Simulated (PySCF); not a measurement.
Timings for C9H9N: BHandHLYP and PBE0

C9H9N (SMILES C=NC12C=CC3C(C=C1)C32) has 19 atoms, and is taken here as neutral and with spin multiplicity 1. An NMR calculation at the PBE0/pcSseg-1 level (215 basis functions) finished in 34 s in PySCF, on 1 thread of an Arm Neoverse V2. Every run below took under five minutes.

Neighbour distances: C–N 1.25 to 1.42 Å, C–C 1.33 to 1.56 Å, C–H 1.07 to 1.09 Å. NMR calculation with field gradients, computed with PySCF 2.14.0 (with in-house routines). Settings: pcSseg-1 (215 functions); density fitting. PBE0 took 34 s on 1 thread of an Arm Neoverse V2. Result: mean C shielding 85.4 ppm, mean H shielding 26.43 ppm, HOMO–LUMO gap 6.25 eV.

Neighbour distances: C–N 1.25 to 1.42 Å, C–C 1.33 to 1.56 Å, C–H 1.07 to 1.09 Å. NMR calculation, computed with PySCF 2.14.0 (with in-house routines). Settings: pcSseg-1 (215 functions); density fitting. BHandHLYP took 68 s on 1 thread of an Arm Neoverse N1. Result: mean C shielding 85.5 ppm, mean H shielding 26.73 ppm, HOMO–LUMO gap 8.37 eV.

Each time is the wall time of a single run on a shared host, where other jobs can slow it. The results hold for the settings shown, and need not be converged.
